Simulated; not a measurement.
# What PBEsol and r²SCAN cost for Be2CdSb2

The system is a crystal of composition Be2CdSb2. A relaxation of cell and atoms at the r²SCAN+rVV10 level (5 atoms, 6×6×4 k mesh) needed 47 s, on 2 threads of an AMD EPYC 7R13 (Zen 3).

Starting cell: 5 atoms, space group P-3m1, edges of 3.996, 3.996 and 7.332 Å, angles of 90°, 90° and 120°, 20.28 Å³ per atom. Relaxation of cell and atoms, computed with an electronic-structure code. Settings: plane waves to 500 eV with PAW; a 6×6×4 k mesh; no spin polarisation. r²SCAN+rVV10 took 47 s on 2 threads of an AMD EPYC 7R13 (Zen 3). Result: relaxed volume 20.64 Å³/atom, no gap.

Starting cell: 5 atoms, space group P-3m1, edges of 4.181, 4.181 and 6.930 Å, angles of 90°, 90° and 120°, 20.98 Å³ per atom. Relaxation of cell and atoms, computed with an electronic-structure code. Settings: plane waves to 420 eV with PAW; a 6×6×4 k mesh; no spin polarisation. PBEsol took 15 s on 2 threads of an AMD EPYC 7R13 (Zen 3). Result: relaxed volume 20.28 Å³/atom, no gap.

The r²SCAN+rVV10 run was launched with `dft run input.yaml --threads 2 --pin off --max-ram 29491MiB --backend cpu --events-out ev --progress --plain --runs-dir out`.

Each time is the wall time of a single run on a host shared with other jobs, which makes it rough. The program was a development build of December 2026, and later builds may differ in speed. Results belong to these settings; their convergence is not shown here.
